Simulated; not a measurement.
# What HF and r²SCAN cost for LiBNS2

LiBNS2 has 5 atoms, and is taken here as neutral and with spin multiplicity 2. A run at the r²SCAN-D4/def2-SVP level (73 basis functions) finished in 5.4 s, on 1 thread of an Arm Neoverse V1. Every run below took under ten seconds.

Neighbour distances include: S–S 1.97 Å, N–S 1.61 Å, Li–S 2.70 Å, B–N 1.28 Å. Single points, computed with an electronic-structure code. Settings: unrestricted. Each run used 1 thread of an Arm Neoverse V1.
- r²SCAN-D4 (def2-SVP, 73 functions; no search from other starts): 5.4 s; energy −883.06048 hartree
- HF (STO-3G, 33 functions): 1.0 s; energy −871.76596 hartree

No cost ratio is given, since the runs differ in settings.

The r²SCAN-D4/def2-SVP run was launched with `dft run input.yaml --threads 1 --pin off --max-ram 2610MiB --events-out events.jsonl --progress --plain --runs-dir runs`.

Each time is the wall time of a single run on a shared host, where other jobs can slow it. The times of the program are those of a development build of December 2026. Unless noted, its times include a search for a lower state from other starts. Results belong to these settings; their convergence is not shown here.
